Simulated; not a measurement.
# Timings for Be11O11: PBE and PBE0

Be11O11 has 22 atoms, and is taken here with a charge of −1 and with spin multiplicity 2. A run at the PBE0-D4/def2-SVP level (253 basis functions) finished in 23 s, on 4 threads of an Intel Xeon Platinum 8488C (Sapphire Rapids). Every run below took under a minute.

Neighbour distances: Be–O 1.53 to 1.65 Å, Be–Be 2.06 to 2.13 Å. Single points, computed with an electronic-structure code. Settings: def2-SVP (253 functions); unrestricted; no search from other starts. Hardware for each run: 4 threads of an Intel Xeon Platinum 8488C (Sapphire Rapids).

| Method | Energy (hartree) | Wall time | Notes |
| --- | --- | --- | --- |
| PBE-D4 | −989.35004 | 13 s | started from an earlier run |
| PBE0-D4 | −989.37520 | 23 s |  |

No cost ratio is given, since the runs differ in settings. The highest filled level lies above zero in at least one run, where the extra charge is then held only by the finite basis.

The PBE0-D4 run was launched with `dft run in.yaml --threads 4 --pin off --events-out ev --progress --plain --max-ram 9574MiB`.

Times are wall-clock times, each measured once on a host shared with other jobs, which makes it rough. The times of the program are those of a development build of December 2026. Results belong to these settings; their convergence is not shown here.
